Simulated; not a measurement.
# What HF and r²SCAN cost for AlSnSiPH2

AlSnSiPH2 has 6 atoms, and is taken here as neutral and with spin multiplicity 1. A run at the r²SCAN-D4/def2-SVP level (90 basis functions) finished in 3.3 s, on 1 thread of an Intel Xeon at 2.7 GHz. Every run below took under ten seconds.

Neighbour distances include: Sn–P 3.00 Å, Sn–Si 2.72 Å, Al–Sn 2.58 Å, Si–P 2.14 Å. Single points, computed with an electronic-structure code. Each run used 1 thread of an Intel Xeon at 2.7 GHz.

| Method | Basis | Energy (hartree) | HOMO–LUMO gap (eV) | Wall time | Notes |
| --- | --- | --- | --- | --- | --- |
| r²SCAN-D4 | def2-SVP (90 functions) | −1088.48736 | 2.31 | 3.3 s | no search from other starts; core potential |
| HF | STO-3G (56 functions) | −6825.87563 | – | 2.3 s |  |

No cost ratio is given, since the runs differ in settings.

The r²SCAN-D4/def2-SVP run was launched with `dft run input.yaml --threads 1 --pin off --max-ram 2610MiB --events-out events.jsonl --progress --plain --runs-dir runs`.

Each time is the wall time of a single run on a shared host, where other jobs can slow it. The times of the program are those of a development build of December 2026. Unless noted, its times include a search for a lower state from other starts. Results belong to these settings; their convergence is not shown here.
